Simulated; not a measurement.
What PBE and CCSD(T) cost for CHAlO

CHAlO has 4 atoms, and is taken here as neutral and with spin multiplicity 3, which need not be its ground state. A run at the CCSD(T)/def2-QZVPP level (214 basis functions) finished in 86 s, on 4 threads of an Arm Neoverse V2.

Neighbour distances: Al–O 1.65 Å, Al–C 1.94 Å, O–H 0.95 Å. Single points, run with an electronic-structure code. Settings: unrestricted.

Method    Basis                       Energy (hartree)  Correlation energy (hartree)  Dipole (D)  Wall time  Hardware                                            Notes
PBE       cc-pVDZ (51 functions)      −355.93843        –                             –           1.2 s      1 thread, Arm Neoverse V2
r²SCAN    cc-pVDZ (51 functions)      −356.12030        –                             4.49        3.6 s      1 thread, Arm Neoverse V2                           also forces
HF        cc-pVDZ (51 functions)      −355.10933        –                             –           0.87 s     1 thread, Arm Neoverse V2
B3LYP     cc-pVDZ (51 functions)      −356.22454        –                             –           1.4 s      1 thread, Arm Neoverse V2
r²SCANh   cc-pVDZ (51 functions)      −356.11109        –                             –           3.6 s      1 thread, Arm Neoverse V2
ωB97X-V   cc-pVDZ (51 functions)      −356.11416        –                             –           6.5 s      1 thread, Arm Neoverse V2
B2PLYP    cc-pVDZ (51 functions)      −355.98185        –                             –           2.6 s      1 thread, Arm Neoverse V2                           7 frozen orbitals
RPA@PBE   cc-pVDZ (51 functions)      −355.62360        −0.54516                      –           2.0 s      1 thread, Arm Neoverse V2                           7 frozen orbitals
CCSD(T)   def2-TZVPP (118 functions)  −355.61410        −0.44826                      –           8.5 s      1 × NVIDIA H100 + 2 threads, AMD EPYC 7R13 (Zen 3)  7 frozen orbitals
CCSD(T)   def2-QZVPP (214 functions)  −355.65599        −0.47803                      –           86 s       4 threads, Arm Neoverse V2                          7 frozen orbitals
CCSDT     STO-3G (20 functions)       −350.74194        −0.11212                      –           3.0 s      1 thread, Arm Neoverse V2                           7 frozen orbitals; also forces
CCSDT(Q)  cc-pVDZ (51 functions)      −355.47438        −0.36504                      –           69 s       1 thread, Arm Neoverse V2                           7 frozen orbitals

No ratio to PBE/cc-pVDZ is drawn for the higher levels, because of different hardware or settings or searches for a lower state. ⟨S²⟩ of the unrestricted determinant reaches 2.30, against 2.00 for a pure spin state. The T1 diagnostic reaches 0.055, so coupled cluster is less dependable here than usual.

The CCSD(T)/def2-QZVPP run was launched with:
    dft run in.yaml --threads 4 --pin off --events-out ev --progress --plain --max-ram 9574MiB

Each time is the wall time of a single run on a shared host, where other jobs can slow it. Other jobs may have used the GPU too. The times of the program are those of a development build of December 2026. Unless noted, its times include a search for a lower state from other starts. The results hold for the settings shown, and need not be converged.
